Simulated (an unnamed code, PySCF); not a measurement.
# Timings for C3H3NO: PBE, CCSD(T) and more

C3H3NO (SMILES CC(=O)C#N) has 8 atoms, and is taken here as neutral and with spin multiplicity 1. A run at the CCSD(T)/def2-QZVPP level (375 basis functions) finished in 13 s in the unnamed code, on one NVIDIA H100 GPU and 2 threads of an AMD EPYC 7R13 (Zen 3).

Neighbour distances: C–O 1.20 Å, C–N 1.15 Å, C–C 1.48 to 1.49 Å, C–H 1.09 Å. Single points, run with the unnamed code.

| Method | Basis | Energy (hartree) | Correlation energy (hartree) | HOMO–LUMO gap (eV) | Wall time | Hardware | Notes |
| --- | --- | --- | --- | --- | --- | --- | --- |
| BLYP-D4 | def2-TZVPP (197 functions) | −246.11725 | – | 3.58 | 1.5 s | 2 threads, AMD EPYC 7R13 (Zen 3) |  |
| revPBE-D4 | def2-TZVPP (197 functions) | −246.11643 | – | 3.55 | 1.6 s | 2 threads, AMD EPYC 7R13 (Zen 3) |  |
| B97M-V | def2-TZVPP (197 functions) | −246.13683 | – | 4.34 | 6.0 s | 2 threads, AMD EPYC 7R13 (Zen 3) |  |
| r²SCAN-D4 | def2-TZVPP (197 functions) | −246.02847 | – | – | 2.8 s | 2 threads, AMD EPYC 7R13 (Zen 3) |  |
| HSE06-D4 | def2-TZVPP (197 functions) | −245.86829 | – | 5.51 | 2.4 s | 2 threads, AMD EPYC 7R13 (Zen 3) |  |
| LC-ωPBE | def2-TZVPP (197 functions) | −245.99103 | – | 11.54 | 1.9 s | 2 threads, AMD EPYC 7R13 (Zen 3) |  |
| PBE0-D4 | def2-TZVPP (197 functions) | −245.88100 | – | 6.30 | 2.1 s | 2 threads, AMD EPYC 7R13 (Zen 3) |  |
| B2PLYP | def2-TZVPP (197 functions) | −245.97980 | – | – | 4.2 s | 2 threads, AMD EPYC 7R13 (Zen 3) | 5 frozen orbitals |
| RPA@PBE | def2-TZVPP (197 functions) | −246.06410 | −1.38017 | – | 3.6 s | 2 threads, AMD EPYC 7R13 (Zen 3) | 5 frozen orbitals |
| CCSD(T) | def2-TZVPP (197 functions) | −245.68009 | −0.94296 | – | 9.0 s | 1 × NVIDIA H100 + 2 threads, AMD EPYC 7R13 (Zen 3) | 5 frozen orbitals |
| CCSD(T) | def2-QZVPP (375 functions) | −245.74563 | −0.99811 | – | 13 s | 1 × NVIDIA H100 + 2 threads, AMD EPYC 7R13 (Zen 3) | 5 frozen orbitals |

With matching settings and hardware, PBE0-D4/def2-TZVPP took about 1.4 times as long as BLYP-D4/def2-TZVPP, B2PLYP/def2-TZVPP about 2.8 times and RPA@PBE/def2-TZVPP about 2.4 times. No ratio to BLYP-D4/def2-TZVPP is drawn for CCSD(T)/def2-TZVPP or CCSD(T)/def2-QZVPP, since the runs differ in hardware or settings.

Another geometry was used too. Neighbour distances: C–O 1.20 Å, C–N 1.16 Å, C–C 1.48 to 1.50 Å, C–H 1.10 Å. NMR calculations, run with PySCF 2.14.0 (with in-house routines). Settings: pcSseg-2 (222 functions); density fitting. Each run used 1 thread of an Arm Neoverse V1.

| Method | Mean C shielding (ppm) | Mean H shielding (ppm) | HOMO–LUMO gap (eV) |
| --- | --- | --- | --- |
| PBE | 66.9 | 28.78 | 3.51 |
| B3LYP | 65.9 | 29.00 | 5.77 |

The CCSD(T)/def2-QZVPP run was launched with `dft run in.yaml --threads 2 --pin off --events-out ev --progress --plain --max-ram 32768MiB --backend cuda --devices 0, --max-vram 18GiB`.

Each time is the wall time of a single run on a shared host, where other jobs can slow it. Other jobs may have used the GPU too. The unnamed code was a development build of December 2026, and later builds may differ in speed. Unless noted, its times include a search for a lower state from other starts. The results hold for the settings shown, and need not be converged.
